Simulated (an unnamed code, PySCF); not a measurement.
# C5H3N: results and run times by method

C5H3N (SMILES C#CC=CC#N) has 9 atoms, and is taken here as neutral and with spin multiplicity 1. A run at the MP2/def2-TZVPP level (228 basis functions) finished in 5.1 s in the unnamed code, on 2 threads of an Arm Neoverse V2.

Neighbour distances: C–N 1.15 Å, C–C 1.20 to 1.42 Å, C–H 1.06 to 1.09 Å. NMR calculations, run with PySCF 2.14.0 (with in-house routines). Settings: pcSseg-2 (258 functions); density fitting. Each one ran with 1 thread of an AMD EPYC 7R43 (Zen 3).

| Method | Mean C shielding (ppm) | Mean H shielding (ppm) | HOMO–LUMO gap (eV) | Notes |
| --- | --- | --- | --- | --- |
| KT3 | 77.5 | 26.25 | 3.53 |  |
| B97-2 | 72.1 | 26.24 | 5.08 |  |
| PBE0 | 70.0 | 26.09 | 5.36 | also field gradients |
| ωB97X-D | 70.1 | 26.24 | 8.80 |  |

Another geometry was used too. Neighbour distances: C–N 1.16 Å, C–C 1.21 to 1.42 Å, C–H 1.07 to 1.10 Å. Single points, run with the unnamed code. Each run used 2 threads of an Arm Neoverse V2.

| Method | Basis | Energy (hartree) | Correlation energy (hartree) | Wall time | Notes |
| --- | --- | --- | --- | --- | --- |
| MP2 | def2-TZVPP (228 functions) | −246.47505 | −0.94728 | 5.1 s | 6 frozen orbitals |
| CCSD(T) | def2-SVP (99 functions) | −246.09920 | −0.85024 | 8.1 s | 6 frozen orbitals |

No ratio is drawn from the two times, since the runs differ in settings.

Another geometry was used too. Neighbour distances: C–N 1.15 Å, C–C 1.20 to 1.40 Å, C–H 1.05 to 1.08 Å. Single point, computed with the unnamed code. Settings: def2-SVP (99 functions); no search from other starts. r²SCAN-D4 took 1.5 s on 2 threads of an Arm Neoverse V2. Result: energy −246.64006 hartree, HOMO–LUMO gap 3.79 eV.

The MP2/def2-TZVPP run was launched with `dft run input.yaml --threads 2 --pin off --max-ram 5220MiB --events-out events.jsonl --progress --plain --runs-dir runs`.

Times are wall-clock times, each measured once on a host shared with other jobs, which makes it rough. The unnamed code was a development build of December 2026, and later builds may differ in speed. Unless noted, its times include a search for a lower state from other starts. Results belong to these settings; their convergence is not shown here.
